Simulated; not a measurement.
# The cost of calculations on H2BrF

H2BrF has 4 atoms, and is taken here as neutral and with spin multiplicity 1. A geometry optimisation at the MP2/def2-TZVPD level (115 basis functions) took 28 s, on 1 thread of an Arm Neoverse V2. Every run below took under a minute.

Neighbour distances at the start: Br–H 1.44 Å, F–H 0.94 Å. No bond of normal length joins HF and HBr, which come within 2.04 Å. Geometry optimisations, computed with an electronic-structure code. Settings: def2-TZVPD (115 functions). Hardware for each run: 1 thread of an Arm Neoverse V2.
- PBE0-D4: 29 s; energy −2674.85829 hartree, dipole 2.53 D
- MP2: 28 s; energy −2673.62714 hartree, correlation energy −0.55869 hartree

No ratio is drawn from the two times, because of possibly different numbers of steps.

The MP2 run was launched with `dft run input.yaml --threads 1 --pin off --max-ram 2560MiB --backend cpu --events-out ev --progress --plain --runs-dir out`.

Each time is the wall time of a single run on a shared host, where other jobs can slow it. The program was a development build of December 2026, and later builds may differ in speed. Unless noted, its times include a search for a lower state from other starts. The results hold for the settings shown, and need not be converged.
